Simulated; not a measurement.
# The cost of calculations on C4H8Si

C4H8Si has 13 atoms, and is taken here with a charge of +1 and with spin multiplicity 2. A run at the RPA@PBE/cc-pVTZ level (266 basis functions) needed 17 s, on 4 threads of an Arm Neoverse V2.

Neighbour distances: Si–C 1.85 Å, C–C 1.33 to 1.45 Å, Si–H 1.49 Å, C–H 1.08 to 1.09 Å. Single points, computed with an electronic-structure code. Settings: unrestricted. Each one ran with 4 threads of an Arm Neoverse V2.

| Method | Basis | Energy (hartree) | Correlation energy (hartree) | Wall time | Notes |
| --- | --- | --- | --- | --- | --- |
| wPBEh | cc-pVTZ-DK (266 functions) | −446.80230 | – | 9.5 s |  |
| RPA@PBE | cc-pVTZ (266 functions) | −446.02825 | −1.29165 | 17 s | 9 frozen orbitals |

No ratio is drawn from the two times, since the runs differ in settings.

Another geometry was used too. Neighbour distances: Si–C 2.00 Å, C–C 1.21 to 1.51 Å, Si–H 1.54 to 1.68 Å, C–H 1.01 to 1.29 Å. The geometry need not be a minimum. Single point with forces, run with an electronic-structure code. Settings: STO-3G (37 functions); restricted open-shell. LC-ωPBE took 1.1 s on 4 threads of an Arm Neoverse V2. Result: energy −440.81303 hartree.

The RPA@PBE/cc-pVTZ run was launched with `dft run in.yaml --threads 4 --pin off --events-out ev --progress --plain --max-ram 10444MiB`.

Each time is the wall time of a single run on a shared host, where other jobs can slow it. The program was a development build of December 2026, and later builds may differ in speed. Unless noted, its times include a search for a lower state from other starts. The results hold for the settings shown, and need not be converged.
